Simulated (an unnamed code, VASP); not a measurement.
# RhNi at 2 levels of theory: results, times and hardware

The system is a crystal of composition RhNi. A relaxation of cell and atoms at the r²SCAN level (6 atoms, 12×12×10 k mesh) took 8.6 min in the unnamed code, on 1 thread of an Intel Xeon 6975P-C (Granite Rapids).

Starting cell: 6 atoms, space group P6/mmm, edges of 5.119, 5.119 and 4.011 Å, angles of 90°, 90° and 120°, 15.17 Å³ per atom. Relaxation of cell and atoms, run with the unnamed code. Further output: populations and fields on a grid. Settings: plane waves to 500 eV with PAW; a 12×12×10 k mesh; spin-polarised. r²SCAN took 8.6 min on 1 thread of an Intel Xeon 6975P-C (Granite Rapids). Result: relaxed volume 15.15 Å³/atom, no gap, net moment 2.77 μB.

Starting cell: 2 atoms, space group P6/mmm, edges of 2.561, 2.561 and 4.914 Å, angles of 90°, 90° and 120°, 13.95 Å³ per atom. Relaxation of cell and atoms, run with VASP 6.6.1. Settings: plane waves to 600 eV with PAW (Ni, Rh_pv); a 24×24×12 k mesh; no spin polarisation; PBE. Result: relaxed volume 13.90 Å³/atom, no gap.

The r²SCAN run was launched with `dft run input.yaml --threads 1 --pin off --max-ram 2560MiB --backend cpu --events-out ev --progress --plain --runs-dir out`.

Each time is the wall time of a single run on a shared host, where other jobs can slow it. The times of the unnamed code are those of a development build of December 2026. With spin, its times can include a search for a lower state. Some runs may not have reached the lowest state. Results belong to these settings; their convergence is not shown here.
